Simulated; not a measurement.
# The cost of calculations on Ga48O71Cl

The system is a supercell of composition Ga48O71Cl. A run at the r²SCAN level (120 atoms, 1×1×1 shifted k mesh) finished in 34 s, on one NVIDIA H100 GPU and 4 threads of an AMD EPYC 7R13 (Zen 3).

Cell: 120 atoms, edges of 12.277, 9.142 and 11.621 Å, angles of 90°, 103.7° and 90°, 10.56 Å³ per atom. Single point with forces, populations and analysis of states, computed with an electronic-structure code. Settings: plane waves to 500 eV with PAW; a 1×1×1 shifted k mesh; spin-polarised; symmetry off. r²SCAN took 34 s on one NVIDIA H100 GPU and 4 threads of an AMD EPYC 7R13 (Zen 3). Result: no gap, largest force 0.155 eV/Å, net moment 0.24 μB.

Starting cell: 120 atoms, edges of 12.277, 9.142 and 11.621 Å, angles of 90°, 103.7° and 90°, 10.56 Å³ per atom. Its atoms' positions may differ from those above. Relaxation of the atoms, run with an electronic-structure code. Further output: populations. Settings: plane waves to 420 eV with PAW; a 1×1×1 shifted k mesh; spin-polarised; symmetry off. PBEsol took 30 s on one NVIDIA H100 GPU and 4 threads of an AMD EPYC 7R13 (Zen 3). Result: no gap.

The r²SCAN run was launched with `dft run in.yaml --threads 4 --pin off --max-ram 61750MiB --runs-dir r --events-out ev --progress --plain --backend cuda --devices 0, --max-vram 37GiB`.

Times are wall-clock times, each measured once on a shared host, where other jobs can slow it. Other jobs may have used the GPU too. The program was a development build of December 2026, and later builds may differ in speed. With spin, its times can include a search for a lower state. The 1×1×1 mesh is coarse, and a denser one would cost more. Some runs may not have reached the lowest state. The results hold for the settings shown, and need not be converged.
